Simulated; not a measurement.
# What PBE and PBE0 cost for MgAl3

MgAl3 has 4 atoms, and is taken here with a charge of +1 and with spin multiplicity 3, which need not be its ground state. A run at the PBE0-D4/def2-TZVP level (143 basis functions) finished in 3.2 s, on 4 threads of an Arm Neoverse V1.

Neighbour distances: Al–Al 2.65 Å, Mg–Al 2.67 to 2.90 Å. Single points, run with an electronic-structure code. Settings: def2-TZVP (143 functions); unrestricted; no search from other starts. Hardware for each run: 4 threads of an Arm Neoverse V1.

| Method | Energy (hartree) | Wall time | Notes |
| --- | --- | --- | --- |
| PBE-D4 | −926.59878 | 1.9 s | started from an earlier run |
| r²SCAN-D4 | −926.99848 | 6.0 s | started from an earlier run |
| PBE0-D4 | −926.67213 | 3.2 s |  |

No ratio to PBE-D4 is drawn for r²SCAN-D4 or PBE0-D4, because of different settings or a start from an earlier run.

The PBE0-D4 run was launched with `dft run in.yaml --threads 4 --pin off --events-out ev --progress --plain --max-ram 3916MiB`.

Each time is the wall time of a single run on a shared host, where other jobs can slow it. The times of the program are those of a development build of December 2026. Results belong to these settings; their convergence is not shown here.
